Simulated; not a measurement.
# CaB2H8: results and run times by method

The system is a periodic cell of composition CaB2H8. A run at the r²SCAN level (22 atoms, 5×5×5 k mesh) needed 56 s, on 1 thread of an Arm Neoverse V1. Every run below took under a minute.

Cell: 22 atoms, space group Fddd, edges of 7.920, 7.582 and 5.778 Å, angles of 71.3°, 65° and 43.7°, 9.88 Å³ per atom. Single points with forces and stress, run with an electronic-structure code. Settings: no spin polarisation.

| Method | Basis | k mesh | Gap (eV) | Pressure (GPa) | Largest force (eV/Å) | Wall time | Hardware | Notes |
| --- | --- | --- | --- | --- | --- | --- | --- | --- |
| PBE | PAW, 420 eV | 4×4×4 | 4.98 | −0.1 | 0.021 | 7.0 s | 1 thread, Arm Neoverse V2 |  |
| r²SCAN | PAW, 500 eV | 5×5×5 | 5.48 | −1.2 | 0.123 | 56 s | 1 thread, Arm Neoverse V1 | also populations and field gradients |

No ratio is drawn from the two times, since the runs differ in hardware and settings.

The r²SCAN run was launched with `dft run input.yaml --threads 1 --pin off --max-ram 2560MiB --backend cpu --events-out ev --progress --plain --runs-dir out`.

Each time is the wall time of a single run on a host shared with other jobs, which makes it rough. The times of the program are those of a development build of December 2026. Gaps are read on the k mesh, which can miss the band edges. The results hold for the settings shown, and need not be converged.
